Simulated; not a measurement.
Timings for FeGa63As64: PBEsol and HSE06

The system is a supercell of composition FeGa63As64 with a charge of −1 per cell. A run at the HSE06 level (128 atoms, 1×1×1 shifted k mesh) finished in 10 min, on one NVIDIA GB200 GPU and 8 threads of an Arm Neoverse V2.

Cell: 128 atoms, edges of 16.009 Å, angles of 60°, 22.67 Å³ per atom. Single point with forces, populations and analysis of states, run with an electronic-structure code. Settings: plane waves to 420 eV with PAW; a 1×1×1 shifted k mesh; spin-polarised; symmetry off. HSE06 took 10 min on one NVIDIA GB200 GPU and 8 threads of an Arm Neoverse V2. Result: largest force 0.874 eV/Å.

At one k point in this cell, the results of HSE06 may be off. The forces show that the atoms are well away from equilibrium.

Starting cell: 128 atoms, edges of 16.009 Å, angles of 60°, 22.67 Å³ per atom. Its atoms' positions may differ from those above. Relaxation of the atoms, run with an electronic-structure code. Further output: populations. Settings: plane waves to 420 eV with PAW; a 1×1×1 shifted k mesh; spin-polarised; symmetry off. PBEsol took 27 s on one NVIDIA GB200 GPU and 8 threads of an Arm Neoverse V2. Result: gap 0.07 eV, net moment 4.00 μB.

The HSE06 run was launched with:
    dft run in.yaml --threads 8 --pin off --max-ram 118750MiB --runs-dir r --events-out ev --progress --plain --backend cuda --devices 0, --max-vram 170GiB

Times are wall-clock times, each measured once on a host shared with other jobs, which makes it rough. Other jobs may have used the GPU too. The times of the program are those of a development build of December 2026. With spin, its times can include a search for a lower state. Gaps lie between the cell's highest filled and lowest empty level on the k mesh. The results hold for the settings shown, and need not be converged.
